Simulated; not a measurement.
# Timings for CH6N2Se: r²SCAN, CCSD(T) and more

CH6N2Se (SMILES NCN[SeH]) has 10 atoms, and is taken here as neutral and with spin multiplicity 1. A run at the CCSD(T)/def2-SVP level (104 basis functions) finished in 11 s, on 2 threads of an Arm Neoverse V2. Every run below took under a minute.

Neighbour distances include: N–Se 1.88 Å, C–N 1.44 to 1.47 Å, Se–H 1.48 Å, N–H 1.02 Å. Single points, run with an electronic-structure code. Hardware for each run: 2 threads of an Arm Neoverse V2.
- MP2 (def2-TZVPP, 225 functions; 12 frozen orbitals): 4.8 s; energy −2551.01263 hartree, correlation energy −0.88107 hartree
- CCSD(T) (def2-SVP, 104 functions; 12 frozen orbitals): 11 s; energy −2550.43849 hartree, correlation energy −0.78242 hartree

No ratio is drawn from the two times, since the runs differ in settings.

Another geometry was used too. Neighbour distances include: N–Se 1.87 Å, C–N 1.44 to 1.45 Å, Se–H 1.46 Å, N–H 1.01 to 1.02 Å. Single point, computed with an electronic-structure code. Settings: def2-SVP (104 functions); no search from other starts. r²SCAN-D4 took 1.6 s on 2 threads of an Arm Neoverse V2. Result: energy −2552.24039 hartree.

The CCSD(T)/def2-SVP run was launched with `dft run input.yaml --threads 2 --pin off --max-ram 4350MiB --events-out events.jsonl --progress --plain --runs-dir runs`.

Times are wall-clock times, each measured once on a shared host, where other jobs can slow it. The times of the program are those of a development build of December 2026. Unless noted, its times include a search for a lower state from other starts. Results belong to these settings; their convergence is not shown here.
